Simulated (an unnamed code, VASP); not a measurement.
# SrHg2Sn2: results and run times by method

The system is a crystal of composition SrHg2Sn2. A relaxation of cell and atoms at the r²SCAN+SOC level (5 atoms, 4×4×4 k mesh) needed 8.8 min in the unnamed code, on 2 threads of an Arm Neoverse V2, building on an earlier run.

Starting cell: 5 atoms, space group I4/mmm, edges of 4.785, 4.785 and 6.896 Å, angles of 69.7°, 69.7° and 90°, 27.52 Å³ per atom. Relaxation of cell and atoms, computed with the unnamed code. Further output: DOS, Bader charges, populations and fields on a grid. Settings: plane waves to 500 eV with fully relativistic PAW; a 4×4×4 k mesh; noncollinear spin; started from an earlier run. r²SCAN+SOC took 8.8 min on 2 threads of an Arm Neoverse V2. Result: relaxed volume 28.84 Å³/atom, no gap.

Starting cell: 5 atoms, space group I4/mmm, edges of 7.086 Å, angles of 140.8°, 140.8° and 56.6°, 28.20 Å³ per atom. Relaxation of cell and atoms, computed with VASP 6.6.1. Settings: plane waves to 500 eV with PAW (Hg, Sn_d, Sr_sv); a 6×6×6 k mesh; no spin polarisation; PBE. Result: relaxed volume 29.69 Å³/atom, no gap.

The r²SCAN+SOC run was launched with `dft run input.yaml --threads 2 --pin off --max-ram 2560MiB --backend cpu --events-out ev --progress --plain --runs-dir out`.

Times are wall-clock times, each measured once on a host shared with other jobs, which makes it rough. The times of the unnamed code are those of a development build of December 2026. The results hold for the settings shown, and need not be converged.
